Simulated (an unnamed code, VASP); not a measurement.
# SrZrO3: results and run times by method

The system is a crystal of composition SrZrO3. A run at the HSE06 level (5 atoms, 4×4×4 k mesh) took 11 s in the unnamed code, on 4 threads of an Arm Neoverse V2.

Cell: 5 atoms, space group Pm-3m, edges of 4.148 Å, angles of 90°, 14.27 Å³ per atom. Single points with forces and stress, run with the unnamed code. Settings: no spin polarisation.

| Method | Basis | k mesh | Gap (eV) | Pressure (GPa) | Wall time | Hardware | Notes |
| --- | --- | --- | --- | --- | --- | --- | --- |
| PBE | PAW, 420 eV | 6×6×6 | 3.36 | 2.8 | 2.8 s | 2 threads, Arm Neoverse V1 | also bands on a path and fields on a grid |
| PBEsol | PAW, 420 eV | 4×4×4 | 3.27 | −2.0 | 0.76 s | 4 threads, Arm Neoverse V2 | also fields on a grid |
| r²SCAN | PAW, 500 eV | 6×6×6 | 3.90 | 0.0 | 6.0 s | 2 threads, Arm Neoverse V1 | also bands on a path |
| HSE06 | PAW, 420 eV | 4×4×4 | 4.86 | −1.3 | 11 s | 4 threads, Arm Neoverse V2 | also fields on a grid |
| PBE0 | PAW, 420 eV | 4×4×4 | 5.62 | −1.3 | 47 s | 1 × NVIDIA H100 + 2 threads, AMD EPYC 7R13 (Zen 3) | also bands on a path |

No ratio to PBE is drawn for r²SCAN, HSE06 or PBE0, since the runs differ in hardware or settings. From PBEsol to HSE06 the gap goes from 3.27 to 4.86 eV.

Starting cell: 5 atoms, space group Pm-3m, edges of 4.198 Å, angles of 90°, 14.79 Å³ per atom. Relaxations of cell and atoms, computed with the unnamed code. Settings: a 6×6×6 k mesh; no spin polarisation.

| Method | Basis | Relaxed volume (Å³/atom) | Gap (eV) | Wall time | Hardware |
| --- | --- | --- | --- | --- | --- |
| PBE | PAW (an earlier set), 420 eV | 14.52 | 3.33 | 4.6 s | 4 threads, Intel Xeon Platinum 8488C (Sapphire Rapids) |
| r²SCAN | PAW, 500 eV | 14.27 | 3.90 | 19 s | 1 thread, Intel Xeon 6975P-C (Granite Rapids) |

No cost ratio is given, since the runs differ in hardware and settings.

Another cell: 5 atoms, space group Pm-3m, edges of 4.132 Å, angles of 90°, 14.11 Å³ per atom. Single points, run with VASP 6.6.1. Settings: plane waves to 520 eV with PAW (O, Sr_sv, Zr_sv); no spin polarisation.

| Method | k mesh | Gap (eV) | Pressure (GPa) | Notes |
| --- | --- | --- | --- | --- |
| PBEsol | 6×6×6 | 3.29 | 0.2 |  |
| r²SCAN | 6×6×6 | 3.91 | 2.3 | also bands on a path |
| HSE06 | 4×4×4 | 4.90 | 1.0 | PRECFOCK = Fast; also bands on a path |

The gap is 0.62 eV wider with r²SCAN than with PBEsol.

The HSE06 (unnamed code) run was launched with `dft run input.yaml --threads 4 --pin off --max-ram 4608MiB --backend cpu --events-out ev --progress --plain --runs-dir out`.

Each time is the wall time of a single run on a host shared with other jobs, which makes it rough. Other jobs may have used the GPU too. The unnamed code was a development build of December 2026, and later builds may differ in speed. Gaps are read on the k mesh, which can miss the band edges. The results hold for the settings shown, and need not be converged.
